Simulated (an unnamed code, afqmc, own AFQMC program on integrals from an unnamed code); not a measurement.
# What PBE and MP2 cost for C2H6BrClGeO

C2H6BrClGeO has 12 atoms, and is taken here with a charge of +1 and with spin multiplicity 2. A run at the MP2/def2-QZVPP level (599 basis functions) took 33 s in the unnamed code, on one NVIDIA H100 GPU and 1 thread of an AMD EPYC 7R13 (Zen 3).

Neighbour distances include: Ge–Br 2.31 Å, Ge–Cl 2.16 Å, Ge–O 1.76 Å, Ge–C 1.92 Å. The geometry need not be a minimum. Single points, computed with the unnamed code. Settings: unrestricted. Each run used one NVIDIA H100 GPU and 1 thread of an AMD EPYC 7R13 (Zen 3).

| Method | Basis | Energy (hartree) | Correlation energy (hartree) | Wall time | Notes |
| --- | --- | --- | --- | --- | --- |
| PBE | def2-TZVP (262 functions) | −5265.16815 | – | 6.0 s |  |
| r²SCAN | def2-TZVP (262 functions) | −5266.10500 | – | 11 s |  |
| B3LYP | def2-TZVP (262 functions) | −5266.32375 | – | 6.0 s |  |
| PBE0 | def2-TZVP (262 functions) | −5265.34274 | – | 6.0 s |  |
| ωB97M-V | def2-TZVP (262 functions) | −5265.86922 | – | 8.5 s |  |
| B2PLYP | def2-TZVP (262 functions) | −5265.13001 | – | 6.5 s | 36 frozen orbitals |
| MP2 | def2-TZVPP (315 functions) | −5262.22306 | −0.99020 | 12 s | 36 frozen orbitals |
| MP2 | def2-QZVPP (599 functions) | −5262.41742 | −1.07321 | 33 s | 36 frozen orbitals |

No ratio to PBE/def2-TZVP is drawn for the higher levels, because of different settings or searches for a lower state.

The geometry is the same as above. Single point, computed with afqmc (an in-house AFQMC program). Settings: def2-SVP (154 functions); unrestricted; 37 correlated electrons; integrals made beforehand. AFQMC/CISD (phaseless, with the CISD trial state; statistical error 1.02 millihartree) result: energy −5261.17747 hartree.

The MP2/def2-QZVPP run was launched with `dft run in.yaml --threads 1 --pin off --events-out ev --progress --plain --max-ram 16896MiB --backend cuda --devices 0, --max-vram 18GiB`.

Times are wall-clock times, each measured once on a shared host, where other jobs can slow it. Other jobs may have used the GPU too. The unnamed code was a development build of December 2026, and later builds may differ in speed. Unless noted, its times include a search for a lower state from other starts. Results belong to these settings; their convergence is not shown here.
